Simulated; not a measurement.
# How long does MP2 take for C2H4BF2?

C2H4BF2 (SMILES [CH2+]CB(F)F) has 9 atoms, and is taken here with a charge of +1 and with spin multiplicity 1. A run at the MP2/def2-TZVPP level (211 basis functions) took 18 s, on 1 thread of an AMD EPYC (Zen 3). Every run below took under a minute.

Neighbour distances: B–F 1.29 Å, C–C 1.38 Å, B–C 1.79 Å, C–H 1.09 Å. Single points, run with an electronic-structure code. Each run used 1 thread of an AMD EPYC (Zen 3).
- PBE0 (def2-TZVPD, 227 functions; also forces): 26 s; energy −302.73272 hartree, HOMO–LUMO gap 7.33 eV
- MP2 (def2-TZVPP, 211 functions; 5 frozen orbitals): 18 s; energy −302.46112 hartree, correlation energy −0.89853 hartree
- CCSD(T) (def2-SVP, 90 functions; 5 frozen orbitals): 27 s; energy −301.95118 hartree, correlation energy −0.75865 hartree

No ratio to PBE0/def2-TZVPD is drawn for MP2/def2-TZVPP or CCSD(T)/def2-SVP, since the runs differ in settings.

Another geometry was used too. Neighbour distances: B–F 1.27 Å, C–C 1.38 Å, B–C 1.74 Å, C–H 1.09 Å. Single point, run with an electronic-structure code. Settings: def2-SVP (90 functions); no search from other starts. r²SCAN-D4 took 4.5 s on 1 thread of an AMD EPYC (Zen 3). Result: energy −302.54520 hartree.

The MP2/def2-TZVPP run was launched with `dft run input.yaml --threads 1 --pin off --max-ram 2610MiB --events-out events.jsonl --progress --plain --runs-dir runs`.

Each time is the wall time of a single run on a host shared with other jobs, which makes it rough. The times of the program are those of a development build of December 2026. Unless noted, its times include a search for a lower state from other starts. Results belong to these settings; their convergence is not shown here.
